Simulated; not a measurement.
# What PBE and PBE0 cost for Ge5Te

Ge5Te has 6 atoms, and is taken here with a charge of +1 and with spin multiplicity 2. A run at the PBE0-D4/def2-SVP level (186 basis functions) needed 21 s, on 4 threads of an Arm Neoverse V1. Every run below took under a minute.

Neighbour distances: Ge–Te 2.65 to 2.88 Å, Ge–Ge 2.40 to 2.92 Å. Single points, run with an electronic-structure code. Settings: def2-SVP (186 functions); unrestricted; no search from other starts; core potential. Hardware for each run: 4 threads of an Arm Neoverse V1.

| Method | Energy (hartree) | Wall time | Notes |
| --- | --- | --- | --- |
| PBE-D4 | −10650.07899 | 8.0 s | started from an earlier run |
| PBE0-D4 | −10650.32640 | 21 s |  |

No cost ratio is given, since the runs differ in settings.

The PBE0-D4 run was launched with `dft run in.yaml --threads 4 --pin off --events-out ev --progress --plain --max-ram 4787MiB`.

Times are wall-clock times, each measured once on a host shared with other jobs, which makes it rough. The program was a development build of December 2026, and later builds may differ in speed. The results hold for the settings shown, and need not be converged.
